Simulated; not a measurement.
# W17Se35 at 3 levels of theory: results, times and hardware

The system is a supercell of composition W17Se35 with a charge of −1 per cell. A run at the HSE06 level (52 atoms, 1×1×1 shifted k mesh) needed 3.1 min, on one NVIDIA H100 GPU and 2 threads of an AMD EPYC 7R13 (Zen 3), building on an earlier run. Every run below took under five minutes.

Cell: 52 atoms, edges of 9.750, 9.750 and 12.826 Å, angles of 90°, 90° and 120°, 20.31 Å³ per atom. Single points with forces, computed with an electronic-structure code. Settings: a 1×1×1 shifted k mesh; spin-polarised; total moment held. Each one ran with one NVIDIA H100 GPU and 2 threads of an AMD EPYC 7R13 (Zen 3).

| Method | Basis | Gap (eV) | Largest force (eV/Å) | Net moment (μB) | Wall time | Notes |
| --- | --- | --- | --- | --- | --- | --- |
| PBE | PAW (an earlier set), 550 eV | 0.18 | 0.013 | 1.00 | 9.2 s |  |
| r²SCAN | PAW (an earlier set), 500 eV | 0.32 | 0.433 | 1.00 | 31 s |  |
| HSE06 | PAW (an earlier set), 420 eV | – | 0.623 | – | 3.1 min | started from an earlier run; also populations, field gradients and analysis of states |

No ratio to PBE is drawn for r²SCAN or HSE06, since the runs differ in settings. At one k point in this cell, the results of HSE06 may be off.

Each time is the wall time of a single run on a shared host, where other jobs can slow it. Other jobs may have used the GPU too. The times of the program are those of a development build of December 2026. With spin, its times can include a search for a lower state. Gaps lie between the cell's highest filled and lowest empty level on the k mesh. The 1×1×1 mesh is coarse, and a denser one would cost more. Some runs may not have reached the lowest state. Results belong to these settings; their convergence is not shown here.
